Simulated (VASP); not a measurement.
Timings for UBr3: PBE, r²SCAN and more

The system is a crystal of composition UBr3. A run at the r²SCAN level (8 atoms, 4×4×5 k mesh) finished in 46 min in VASP, with 4 MPI ranks on an Intel Xeon Platinum 8559C (Emerald Rapids).

Cell: 8 atoms, space group P6_3/m, edges of 7.843, 7.843 and 4.553 Å, angles of 90°, 90° and 120°, 30.32 Å³ per atom. Single points with forces, stress and populations, computed with VASP 6.6.1. Settings: plane waves to 500 eV with PAW (Br, U); spin-polarised.

Method  k mesh  Gap (eV)  Pressure (GPa)  Largest force (eV/Å)  Net moment (μB)  Wall time  Hardware                                                 Notes
LDA     3×3×4   none      −4.1            0.261                 0.00             9.2 min    1 MPI rank, Intel Xeon Platinum 8488C (Sapphire Rapids)
PBE+U   4×4×6   none      1.5             0.102                 6.00             7.2 min    1 MPI rank, Intel Xeon 6975P-C (Granite Rapids)          U = 4 eV on U; also fields on a grid

No cost ratio is given, since the runs differ in hardware and settings.

Another cell: 8 atoms, space group P6_3/m, edges of 7.942, 7.942 and 4.441 Å, angles of 90°, 90° and 120°, 30.33 Å³ per atom. Single point with forces, stress and populations, run with VASP 6.6.1. Settings: plane waves to 800 eV with PAW (Br, U); a 4×4×5 k mesh; spin-polarised. r²SCAN took 46 min with 4 MPI ranks on an Intel Xeon Platinum 8559C (Emerald Rapids). Result: gap 1.18 eV, pressure 0.7 GPa, largest force 0.123 eV/Å, net moment 6.00 μB.

The time of r²SCAN includes a first step with PBE, which took 17 min.

Each step of the r²SCAN run was launched with:
    mpirun -np 4 vasp_std > vasp.out

Each time is the wall time of a single run on a shared host, where other jobs can slow it. Gaps are read on the k mesh, which can miss the band edges. Some runs may not have reached the lowest state. The results hold for the settings shown, and need not be converged.
